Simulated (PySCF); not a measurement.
# C9H8F2O2 at 3 levels of theory: results, times and hardware

C9H8F2O2 (SMILES CC(F)(C(=O)O)c1ccccc1F) has 21 atoms, and is taken here as neutral and with spin multiplicity 1. An NMR calculation at the B3LYP/pcSseg-1 level (261 basis functions) took 3.5 min in PySCF, on 1 thread of an Intel Xeon Platinum 8375C (Ice Lake). Every run below took under five minutes.

Neighbour distances include: C–F 1.35 to 1.39 Å, C–O 1.20 to 1.33 Å, C–C 1.38 to 1.54 Å, O–H 0.97 Å. NMR calculations, run with PySCF 2.14.0 (with in-house routines). Settings: pcSseg-1 (261 functions); density fitting. Hardware for each run: 1 thread of an Intel Xeon Platinum 8375C (Ice Lake).
- PBE: 4.4 min; mean C shielding 59.3 ppm, mean H shielding 26.45 ppm, HOMO–LUMO gap 4.68 eV
- B3LYP: 3.5 min; mean C shielding 56.4 ppm, mean H shielding 26.59 ppm, HOMO–LUMO gap 6.32 eV
- PBE0 (also fields on a grid): 2.9 min; mean C shielding 62.4 ppm, mean H shielding 26.40 ppm, HOMO–LUMO gap 6.73 eV

No ratio to PBE is drawn for B3LYP or PBE0, because of different settings or possibly different loads on the hosts. A busy host probably lengthened the runs of PBE, B3LYP and PBE0.

Each time is the wall time of a single run on a host shared with other jobs, which makes it rough. Results belong to these settings; their convergence is not shown here.
